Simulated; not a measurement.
# MoCl6: results and run times by method

MoCl6 has 7 atoms, and is taken here as neutral and with spin multiplicity 1. A run at the CCSD(T)/def2-SVP level (139 basis functions) took 26 s, on 4 threads of an Arm Neoverse V2, building on an earlier run. Every run below took under a minute.

Neighbour distances: Mo–Cl 2.31 Å. Single points, computed with an electronic-structure code. Settings: no search from other starts; core potential; started from an earlier run. Each run used 4 threads of an Arm Neoverse V2.

| Method | Basis | Energy (hartree) | Correlation energy (hartree) | HOMO–LUMO gap (eV) | Wall time | Notes |
| --- | --- | --- | --- | --- | --- | --- |
| PBE-D4 | def2-TZVP (262 functions) | −2828.64660 | – | 1.56 | 4.2 s |  |
| r²SCAN-D4 | def2-TZVP (262 functions) | −2829.57657 | – | 1.73 | 11 s |  |
| BHLYP-D4 | def2-TZVP (262 functions) | −2829.52427 | – | 4.95 | 9.5 s |  |
| PBE0-D4 | def2-TZVP (262 functions) | −2828.76866 | – | 3.22 | 9.0 s |  |
| r²SCANh-D4 | def2-TZVP (262 functions) | −2829.52642 | – | 2.37 | 12 s |  |
| MP2 | def2-TZVP (262 functions) | −2826.35851 | −1.71492 | – | 6.5 s | 30 frozen orbitals |
| RPA@PBE | def2-TZVP (262 functions) | −2827.09425 | −2.58185 | – | 9.0 s | 30 frozen orbitals |
| CCSD(T) | def2-SVP (139 functions) | −2825.02722 | −1.35424 | – | 26 s | 30 frozen orbitals |

No ratio to PBE-D4/def2-TZVP is drawn for the higher levels, because of different settings or a start from an earlier run.

The CCSD(T)/def2-SVP run was launched with `dft run in.yaml --threads 4 --pin off --events-out ev --progress --plain --max-ram 4787MiB`.

Times are wall-clock times, each measured once on a host shared with other jobs, which makes it rough. The program was a development build of December 2026, and later builds may differ in speed. Results belong to these settings; their convergence is not shown here.
